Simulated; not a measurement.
# Timings for FeGa47N48: r²SCAN and HSE06

The system is a supercell of composition FeGa47N48 with a charge of +1 per cell. A run at the HSE06 level (96 atoms, 1×1×1 shifted k mesh) needed 58 s, on one NVIDIA GB300 GPU and 8 threads of an Arm Neoverse V2.

Cell: 96 atoms, edges of 9.548, 11.025 and 10.371 Å, angles of 90°, 11.37 Å³ per atom. Single point with forces, populations and analysis of states, computed with an electronic-structure code. Settings: plane waves to 420 eV with PAW; a 1×1×1 shifted k mesh; no spin polarisation; symmetry off. HSE06 took 58 s on one NVIDIA GB300 GPU and 8 threads of an Arm Neoverse V2. Result: gap 3.06 eV, largest force 0.091 eV/Å.

Cell: 96 atoms, edges of 9.548, 11.025 and 10.371 Å, angles of 90°, 11.37 Å³ per atom. Its atoms' positions may differ from those above. Single point with forces, populations and analysis of states, computed with an electronic-structure code. Settings: plane waves to 500 eV with PAW; a 1×1×1 shifted k mesh; spin-polarised; symmetry off. r²SCAN took 11 s on one NVIDIA GB300 GPU and 32 threads of an Arm Neoverse V2. Result: gap 0.28 eV, largest force 0.415 eV/Å, net moment 4.00 μB.

The HSE06 run was launched with `dft run in.yaml --threads 8 --pin off --max-ram 118750MiB --runs-dir r --events-out ev --progress --plain --backend cuda --devices 0,`.

Times are wall-clock times, each measured once on a shared host, where other jobs can slow it. Other jobs may have used the GPU too. The times of the program are those of a development build of December 2026. With spin, its times can include a search for a lower state. Gaps lie between the cell's highest filled and lowest empty level on the k mesh. The results hold for the settings shown, and need not be converged.
